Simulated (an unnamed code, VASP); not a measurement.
# How long does G₀W₀@PBE take for PbTe?

The system is a crystal of composition PbTe. A run at the G₀W₀@PBE level (2 atoms, 3×3×3 k mesh) took 24 min in VASP, with 1 MPI rank on an Intel Xeon Platinum 8559C (Emerald Rapids).

Cell: 2 atoms, space group Pm-3m, edges of 4.002 Å, angles of 90°, 32.05 Å³ per atom. Single points, run with VASP 6.6.1. Settings: no spin polarisation.

| Method | Basis | k mesh | Gap (eV) | Pressure (GPa) | Wall time | Hardware | Notes |
| --- | --- | --- | --- | --- | --- | --- | --- |
| PBE | PAW (Pb_d, Te), 520 eV | 7×7×7 | none | 0.0 | 13 s | 1 MPI rank, Intel Xeon 6975P-C (Granite Rapids) |  |
| r²SCAN | PAW (Pb_d, Te), 520 eV | 7×7×7 | none | −0.2 | 68 s | 1 MPI rank, Intel Xeon 6975P-C (Granite Rapids) |  |
| HF | PAW (Pb_d, Te), 400 eV | 4×4×4 | none | 3.3 | 20 min | 1 MPI rank, Intel Xeon Platinum 8259CL (Cascade Lake) |  |
| B3LYP | PAW (Pb_d, Te), 520 eV | 4×4×4 | none | 2.8 | 17 min | 1 MPI rank, AMD EPYC 7R13 (Zen 3) |  |
| HSE06 | PAW (Pb_d, Te), 520 eV | 4×4×4 | none | −0.5 | 5.1 min | 1 MPI rank, Intel Xeon 6975P-C (Granite Rapids) | also fields on a grid |
| G₀W₀@PBE | PAW (Pb_d_GW, Te_GW), 500 eV | 3×3×3 | 0.73 | – | 24 min | 1 MPI rank, Intel Xeon Platinum 8559C (Emerald Rapids) | 407 bands; screening to 150 eV; low-scaling algorithm; PRECFOCK = Fast |

No ratio to PBE is drawn for the higher levels, because of different hardware or settings or possibly different loads on the hosts. The 0.73 eV of G₀W₀@PBE is a quasiparticle gap; its starting point has 0.78 eV. The times of r²SCAN, HF, B3LYP and HSE06 include a first step with PBE, which took 18 s, 17 s, 14 s and 6.0 s. Of the 24 min for G₀W₀@PBE, the GW step itself took 23 min. A busy host probably lengthened the run of PBE.

The starting cell is the same as above. Relaxations of cell and atoms, computed with the unnamed code. Settings: plane waves to 420 eV with PAW; no spin polarisation. Each one ran with 2 threads of an Intel Xeon at 2.7 GHz.

| Method | k mesh | Relaxed volume (Å³/atom) | Gap (eV) |
| --- | --- | --- | --- |
| PBE-D4 | 7×7×7 | 32.34 | none |
| HSE06 | 4×4×4 | 31.78 | none |

Starting cell: 2 atoms, space group Pm-3m, edges of 4.244 Å, angles of 90°, 38.21 Å³ per atom. Relaxation of cell and atoms, run with the unnamed code. Settings: plane waves to 500 eV with PAW; a 10×10×10 k mesh; no spin polarisation. r²SCAN result: relaxed volume 31.72 Å³/atom, no gap.

Each step of the G₀W₀@PBE run was launched with `mpirun -np 1 vasp_std > vasp.out`.

Each time is the wall time of a single run on a shared host, where other jobs can slow it. Gaps are read on the k mesh, which can miss the band edges. The results hold for the settings shown, and need not be converged.
